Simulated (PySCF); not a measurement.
# How long does PBE0 take for C3H7AlF?

C3H7AlF (SMILES C=[C](C)[AlH2-][F]) has 12 atoms, and is taken here with a charge of −1 and with spin multiplicity 1. An NMR calculation at the PBE0/pcSseg-1 level (127 basis functions) took 14 s in PySCF, on 1 thread of an Intel Xeon at 2.7 GHz. Every run below took under a minute.

Neighbour distances include: Al–F 1.72 Å, Al–C 2.03 Å, C–C 1.34 to 1.50 Å, Al–H 1.64 to 1.65 Å. NMR calculation, run with PySCF 2.14.0 (with in-house routines). Settings: pcSseg-1 (127 functions); density fitting. PBE0 took 14 s on 1 thread of an Intel Xeon at 2.7 GHz. Result: mean C shielding 72.9 ppm, mean H shielding 27.81 ppm, HOMO–LUMO gap 7.07 eV.

The geometry is the same as above. Single point, computed with PySCF 2.14.0 (with in-house routines). Settings: ma-def2-SVP (129 functions); density fitting. M06-2X took 18 s on 1 thread of an Intel Xeon at 2.7 GHz. Result: energy −460.55524 hartree, HOMO–LUMO gap 6.85 eV.

Times are wall-clock times, each measured once on a host shared with other jobs, which makes it rough. The results hold for the settings shown, and need not be converged.
